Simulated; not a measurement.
# What PBE and CCSD(T) cost for CH5MgO

CH5MgO (SMILES C[OH+][MgH]) has 8 atoms, and is taken here with a charge of +1 and with spin multiplicity 1. A run at the CCSD(T)/def2-TZVPP level (164 basis functions) took 3.3 min, on 2 threads of an Arm Neoverse V1.

Neighbour distances include: Mg–O 1.93 Å, C–O 1.46 Å, Mg–H 1.55 Å, O–H 0.97 Å. The geometry need not be a minimum. Single points with forces, computed with an electronic-structure code. Settings: def2-TZVPP (164 functions). Hardware for each run: 2 threads of an Arm Neoverse V1.

| Method | Energy (hartree) | Correlation energy (hartree) | HOMO–LUMO gap (eV) | Wall time | Notes |
| --- | --- | --- | --- | --- | --- |
| PBE-D4 | −315.94290 | – | – | 1.8 s |  |
| r²SCAN-D4 | −316.11654 | – | – | 3.4 s |  |
| PBE0-D4 | −315.97168 | – | 6.79 | 2.3 s |  |
| ωB97M-V | −316.14314 | – | – | 8.0 s |  |
| CCSD(T) | −315.73570 | −0.66419 | – | 3.3 min | 3 frozen orbitals |

With matching settings and hardware, r²SCAN-D4 took about 1.9 times as long as PBE-D4, ωB97M-V about 4.6 times and CCSD(T) about 110 times.

The CCSD(T) run was launched with `dft run in.yaml --threads 2 --pin off --events-out ev --progress --plain --max-ram 3481MiB`.

Times are wall-clock times, each measured once on a host shared with other jobs, which makes it rough. The program was a development build of December 2026, and later builds may differ in speed. Unless noted, its times include a search for a lower state from other starts. The results hold for the settings shown, and need not be converged.
